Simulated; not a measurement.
How long does CCSD(T) take for C3H5NS?

C3H5NS (SMILES CC1=NCS1) has 10 atoms, and is taken here as neutral and with spin multiplicity 1. A run at the CCSD(T)/def2-TZVPP level (236 basis functions) took 91 s, on 4 threads of a virtual AMD Turin. Every run below took under five minutes.

Neighbour distances: C–S 1.77 to 1.85 Å, C–N 1.28 to 1.45 Å, C–C 1.48 Å, C–H 1.09 Å. Single points, run with an electronic-structure code. Each run used 4 threads of a virtual AMD Turin.

Method     Basis                       Energy (hartree)  Correlation energy (hartree)  HOMO–LUMO gap (eV)  Dipole (D)  Wall time  Notes
LDA        def2-TZVPP (236 functions)  −567.41670        –                             4.38                –           2.0 s
revPBE-D4  def2-TZVPP (236 functions)  −570.22522        –                             4.45                –           2.4 s
B97M-V     def2-TZVPP (236 functions)  −570.20882        –                             4.98                –           7.5 s
r²SCAN-D4  def2-TZVPP (236 functions)  −570.18795        –                             4.88                0.76        4.6 s      also forces
BHLYP-D4   def2-TZVPP (236 functions)  −570.20843        –                             8.72                –           4.0 s
HSE06-D4   def2-TZVPP (236 functions)  −569.96126        –                             5.84                –           4.3 s
PBE0-D4    def2-TZVPP (236 functions)  −569.97858        –                             6.63                –           3.6 s
PBE-QIDH   def2-TZVPP (236 functions)  −569.85712        –                             –                   –           7.0 s      9 frozen orbitals
MP2        def2-QZVPP (448 functions)  −569.47673        −0.92845                      –                   –           26 s       9 frozen orbitals
RPA@PBE    def2-TZVPP (236 functions)  −569.87855        −1.40500                      –                   –           6.5 s      9 frozen orbitals
CCSD(T)    def2-TZVPP (236 functions)  −569.47610        −0.94682                      –                   –           91 s       9 frozen orbitals

On like hardware and at like settings, PBE-QIDH/def2-TZVPP took about 3.5 times as long as LDA/def2-TZVPP, RPA@PBE/def2-TZVPP about 3.2 times and CCSD(T)/def2-TZVPP about 45 times. No ratio to LDA/def2-TZVPP is drawn for r²SCAN-D4/def2-TZVPP or MP2/def2-QZVPP, since the runs differ in settings.

Each time is the wall time of a single run on a shared host, where other jobs can slow it. The program was a development build of December 2026, and later builds may differ in speed. Unless noted, its times include a search for a lower state from other starts. The results hold for the settings shown, and need not be converged.
